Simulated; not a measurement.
# CH7FSSi2 at 11 levels of theory: results, times and hardware

CH7FSSi2 (SMILES F[SiH]([SiH3])CS) has 12 atoms, and is taken here as neutral and with spin multiplicity 1. A run at the CCSD(T)/def2-TZVPP level (286 basis functions) needed 4.3 min, on 4 threads of an Arm Neoverse V1. Every run below took under five minutes.

Neighbour distances include: Si–Si 2.35 Å, Si–F 1.61 Å, C–S 1.82 Å, Si–C 1.87 Å. Single points, computed with an electronic-structure code. Each one ran with 4 threads of an Arm Neoverse V1.

| Method | Basis | Energy (hartree) | Correlation energy (hartree) | HOMO–LUMO gap (eV) | Dipole (D) | Wall time | Notes |
| --- | --- | --- | --- | --- | --- | --- | --- |
| LDA | def2-TZVPP (286 functions) | −1114.75268 | – | 4.75 | – | 1.8 s |  |
| revPBE-D4 | def2-TZVPP (286 functions) | −1119.27583 | – | 4.87 | – | 2.9 s |  |
| B97M-V | def2-TZVPP (286 functions) | −1119.20630 | – | 5.28 | – | 14 s |  |
| r²SCAN-D4 | def2-TZVPP (286 functions) | −1119.34547 | – | 5.35 | 1.06 | 7.0 s | also forces |
| HSE06-D4 | def2-TZVPP (286 functions) | −1118.94092 | – | 6.12 | – | 5.0 s |  |
| LC-ωPBE | def2-TZVPP (286 functions) | −1119.11797 | – | 11.76 | – | 3.6 s |  |
| PBE0-D4 | def2-TZVPP (286 functions) | −1118.96911 | – | 6.89 | – | 4.6 s |  |
| B2PLYP | def2-TZVPP (286 functions) | −1119.02577 | – | – | – | 7.5 s | 17 frozen orbitals |
| MP2 | def2-QZVPP (534 functions) | −1117.89392 | −0.92317 | – | – | 31 s | 17 frozen orbitals |
| RPA@PBE | def2-TZVPP (286 functions) | −1118.32531 | −1.46320 | – | – | 7.0 s | 17 frozen orbitals |
| CCSD(T) | def2-TZVPP (286 functions) | −1117.88502 | −0.95040 | – | – | 4.3 min | 17 frozen orbitals |

On like hardware and at like settings, B2PLYP/def2-TZVPP took about 4.3 times as long as LDA/def2-TZVPP, RPA@PBE/def2-TZVPP about 4.0 times and CCSD(T)/def2-TZVPP about 150 times. No ratio to LDA/def2-TZVPP is drawn for r²SCAN-D4/def2-TZVPP or MP2/def2-QZVPP, since the runs differ in settings.

The CCSD(T)/def2-TZVPP run was launched with `dft run in.yaml --threads 4 --pin off --events-out ev --progress --plain --max-ram 10444MiB`.

Each time is the wall time of a single run on a shared host, where other jobs can slow it. The program was a development build of December 2026, and later builds may differ in speed. Unless noted, its times include a search for a lower state from other starts. Results belong to these settings; their convergence is not shown here.
